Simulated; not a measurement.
# Timings for Sn6: PBE, MP2 and more

Sn6 has 6 atoms, and is taken here with a charge of +1 and with spin multiplicity 2. A run at the MP2/def2-TZVP level (300 basis functions) took 91 s, on 4 threads of an Arm Neoverse V1, building on an earlier run.

Neighbour distances: Sn–Sn 2.87 to 3.16 Å. Single points, run with an electronic-structure code. Settings: no search from other starts; core potential. Each one ran with 4 threads of an Arm Neoverse V1.

| Method | Basis | Energy (hartree) | Correlation energy (hartree) | Wall time | Notes |
| --- | --- | --- | --- | --- | --- |
| PBE-D4 | def2-TZVP (300 functions) | −1285.85699 | – | 16 s | unrestricted; started from an earlier run; also forces |
| revPBE-D4 | def2-TZVP (300 functions) | −1286.14469 | – | 15 s | unrestricted; started from an earlier run |
| r²SCAN-D4 | def2-TZVP (300 functions) | −1286.31099 | – | 36 s | unrestricted; started from an earlier run |
| BHLYP-D4 | def2-TZVP (300 functions) | −1285.41007 | – | 77 s | unrestricted; started from an earlier run |
| HSE06-D3(BJ)-ATM | def2-mTZVPP (216 functions) | −1285.86800 | – | 26 s | restricted open-shell; also forces |
| PBE0-D4 | def2-TZVP (300 functions) | −1285.87978 | – | 59 s | unrestricted; started from an earlier run |
| MP2 | def2-TZVP (300 functions) | −1281.99589 | −1.93132 | 91 s | 24 frozen orbitals; unrestricted; started from an earlier run |

No ratio to PBE-D4/def2-TZVP is drawn for the higher levels, since the runs differ in settings. ⟨S²⟩ of the unrestricted determinant reaches 1.17, against 0.75 for a pure spin state.

The MP2/def2-TZVP run was launched with `dft run in.yaml --threads 4 --pin off --events-out ev --progress --plain --max-ram 6963MiB`.

Times are wall-clock times, each measured once on a shared host, where other jobs can slow it. The times of the program are those of a development build of December 2026. Results belong to these settings; their convergence is not shown here.
